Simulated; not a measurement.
# The cost of calculations on GaH3

GaH3 has 4 atoms, and is taken here as neutral and with spin multiplicity 1. A geometry optimisation at the PBE0/def2-TZVP level (66 basis functions) finished in 8.6 s, on 1 thread of an Arm Neoverse V2.

Neighbour distances at the start: Ga–H 1.70 Å, H–H 0.71 Å. No bond of normal length joins GaH and H2, which come within 2.78 Å. Geometry optimisation, computed with an electronic-structure code. Settings: def2-TZVP (66 functions). PBE0 took 8.6 s on 1 thread of an Arm Neoverse V2. Result: energy −1926.32641 hartree, dipole 0.40 D.

Neighbour distances at the start: Ga–H 1.69 Å, H–H 0.73 Å. No bond of normal length joins GaH and H2, which come within 2.50 Å. Geometry optimisation, run with an electronic-structure code. Settings: def2-SVP (47 functions). LDA took 3.3 s on 1 thread of an Arm Neoverse V1. Result: energy −1923.26263 hartree, dipole 0.47 D.

The PBE0/def2-TZVP run was launched with `dft run input.yaml --threads 1 --pin off --max-ram 2048MiB --backend cpu --events-out ev --progress --plain --runs-dir out`.

Times are wall-clock times, each measured once on a host shared with other jobs, which makes it rough. The times of the program are those of a development build of December 2026. Unless noted, its times include a search for a lower state from other starts. The results hold for the settings shown, and need not be converged.
